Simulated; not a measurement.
# C6H6N2 at 11 levels of theory: results, times and hardware

C6H6N2 (SMILES N#N.c1ccccc1) has 14 atoms, and is taken here as neutral and with spin multiplicity 1. A run at the CCSD(T)/def2-TZVPPD level (398 basis functions) took 29 s, on one NVIDIA H100 GPU and 2 threads of an AMD EPYC 7R13 (Zen 3). Every run below took under a minute.

Neighbour distances: N–N 1.09 Å, C–C 1.39 Å, C–H 1.08 Å. No bond of normal length joins N2 and C6H6, which come within 3.53 Å. Single points, run with an electronic-structure code.

| Method | Basis | Energy (hartree) | Correlation energy (hartree) | HOMO–LUMO gap (eV) | Wall time | Hardware | Notes |
| --- | --- | --- | --- | --- | --- | --- | --- |
| BLYP-D4 | def2-TZVPPD (398 functions) | −341.81655 | – | – | 4.3 s | 1 × NVIDIA H100 + 2 threads, AMD EPYC 7R13 (Zen 3) |  |
| PBE-D4 | def2-TZVPPD (398 functions) | −341.48750 | – | – | 4.8 s | 1 × NVIDIA H100 + 2 threads, AMD EPYC 7R13 (Zen 3) |  |
| B97M-V | def2-TZVPPD (398 functions) | −341.90445 | – | – | 7.5 s | 1 × NVIDIA H100 + 2 threads, AMD EPYC 7R13 (Zen 3) |  |
| r²SCAN-D4 | def2-TZVPPD (398 functions) | −341.71002 | – | – | 6.5 s | 1 × NVIDIA H100 + 2 threads, AMD EPYC 7R13 (Zen 3) |  |
| HF | STO-3G (46 functions) | −335.38470 | – | – | 0.30 s | 2 threads, AMD EPYC 7R13 (Zen 3) |  |
| B3LYP-D4 | def2-TZVPPD (398 functions) | −341.93435 | – | – | 4.5 s | 1 × NVIDIA H100 + 2 threads, AMD EPYC 7R13 (Zen 3) |  |
| HSE06-D4 | def2-TZVPPD (398 functions) | −341.48704 | – | – | 5.5 s | 1 × NVIDIA H100 + 2 threads, AMD EPYC 7R13 (Zen 3) |  |
| PBE0-D4 | def2-TZVPPD (398 functions) | −341.50643 | – | 6.93 | 4.6 s | 1 × NVIDIA H100 + 2 threads, AMD EPYC 7R13 (Zen 3) |  |
| B2PLYP | def2-TZVPPD (398 functions) | −341.62847 | – | – | 6.0 s | 1 × NVIDIA H100 + 2 threads, AMD EPYC 7R13 (Zen 3) | 8 frozen orbitals |
| MP2 | def2-QZVPPD (702 functions) | −341.19784 | −1.40866 | – | 9.0 s | 1 × NVIDIA H100 + 2 threads, AMD EPYC 7R13 (Zen 3) | 8 frozen orbitals |
| CCSD(T) | def2-TZVPPD (398 functions) | −341.19510 | −1.41950 | – | 29 s | 1 × NVIDIA H100 + 2 threads, AMD EPYC 7R13 (Zen 3) | 8 frozen orbitals |

No ratio to PBE-D4/def2-TZVPPD is drawn for the higher levels, because of different settings or a GPU on a shared host.

The CCSD(T)/def2-TZVPPD run was launched with `dft run in.yaml --threads 2 --pin off --events-out ev --progress --plain --max-ram 22528MiB --backend cuda --devices 0, --max-vram 18GiB`.

Each time is the wall time of a single run on a shared host, where other jobs can slow it. Other jobs may have used the GPU too. The times of the program are those of a development build of December 2026. Unless noted, its times include a search for a lower state from other starts. The results hold for the settings shown, and need not be converged.
